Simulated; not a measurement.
# The cost of calculations on GdOCl

The system is a crystal of composition GdOCl. A relaxation of cell and atoms at the r²SCAN level (6 atoms, 6×6×4 k mesh) finished in 11 min, on 1 thread of an Arm Neoverse N1.

Starting cell: 6 atoms, space group P4/nmm, edges of 3.943, 3.943 and 6.718 Å, angles of 90°, 17.41 Å³ per atom. Relaxations of cell and atoms, computed with an electronic-structure code. Further output: populations. Settings: a 6×6×4 k mesh; spin-polarised.

| Method | Basis | Relaxed volume (Å³/atom) | Gap (eV) | Wall time | Hardware |
| --- | --- | --- | --- | --- | --- |
| PBE | PAW, 420 eV | 17.79 | 3.14 | 4.1 min | 1 thread, Arm Neoverse V2 |
| r²SCAN | PAW, 500 eV | 17.44 | 4.48 | 11 min | 1 thread, Arm Neoverse N1 |

No cost ratio is given, since the runs differ in hardware and settings.

The r²SCAN run was launched with `dft run input.yaml --threads 1 --pin off --max-ram 2560MiB --backend cpu --events-out ev --progress --plain --runs-dir out`.

Times are wall-clock times, each measured once on a shared host, where other jobs can slow it. The times of the program are those of a development build of December 2026. With spin, its times can include a search for a lower state. Gaps are read on the k mesh, which can miss the band edges. Some runs may not have reached the lowest state. Results belong to these settings; their convergence is not shown here.
